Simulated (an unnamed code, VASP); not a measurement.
# RbIn at 2 levels of theory: results, times and hardware

The system is a crystal of composition RbIn. A relaxation of cell and atoms at the r²SCAN level (2 atoms, 10×10×10 k mesh) took 12 min in VASP, with 1 MPI rank on an AMD EPYC 9R14 (Zen 4).

Starting cell: 2 atoms, space group Pm-3m, edges of 4.234 Å, angles of 90°, 37.96 Å³ per atom. Relaxation of cell and atoms, run with VASP 6.6.1. Settings: plane waves to 550 eV with PAW (In_d, Rb_sv); a 10×10×10 k mesh; no spin polarisation. r²SCAN took 12 min with 1 MPI rank on an AMD EPYC 9R14 (Zen 4). Result: relaxed volume 42.52 Å³/atom, no gap.

The time of r²SCAN includes a first relaxation with PBE, which took 3.3 min.

Starting cell: 2 atoms, space group Pm-3m, edges of 4.798 Å, angles of 90°, 55.22 Å³ per atom. Relaxation of cell and atoms, computed with the unnamed code. Settings: plane waves to 420 eV with PAW; a 9×9×9 k mesh; no spin polarisation. PBE result: relaxed volume 44.15 Å³/atom, no gap.

Each step of the r²SCAN run was launched with `mpirun -np 1 vasp_std > vasp.out`.

Times are wall-clock times, each measured once on a shared host, where other jobs can slow it. The unnamed code was a development build of December 2026. The results hold for the settings shown, and need not be converged.
